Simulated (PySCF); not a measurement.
# How long does TPSSh take for CeH12O6?

CeH12O6 has 19 atoms, and is taken here with a charge of +3 and with spin multiplicity 1. A run at the TPSSh level (177 basis functions) took 21 s in PySCF, on 4 threads of an Arm Neoverse V1, building on an earlier run.

Neighbour distances: Ce–O 2.49 Å, O–H 0.98 Å. Single points with forces, run with PySCF 2.14.0. Settings: Ce lcecp-1-SVP with ECP47, O def2-SVP, H def2-SVP (177 functions); density fitting; one f electron in the core, outside the multiplicity; started from an earlier run. Hardware for each run: 4 threads of an Arm Neoverse V1.

| Method | Energy (hartree) | HOMO–LUMO gap (eV) | Wall time |
| --- | --- | --- | --- |
| BP86 | −489.72334 | 6.47 | 13 s |
| TPSSh | −489.64262 | 7.88 | 21 s |

No cost ratio is given, because of a start from an earlier run.

The TPSSh run was launched with `OMP_NUM_THREADS=4 python run.py`.

Each time is the wall time of a single run on a shared host, where other jobs can slow it. The results hold for the settings shown, and need not be converged.
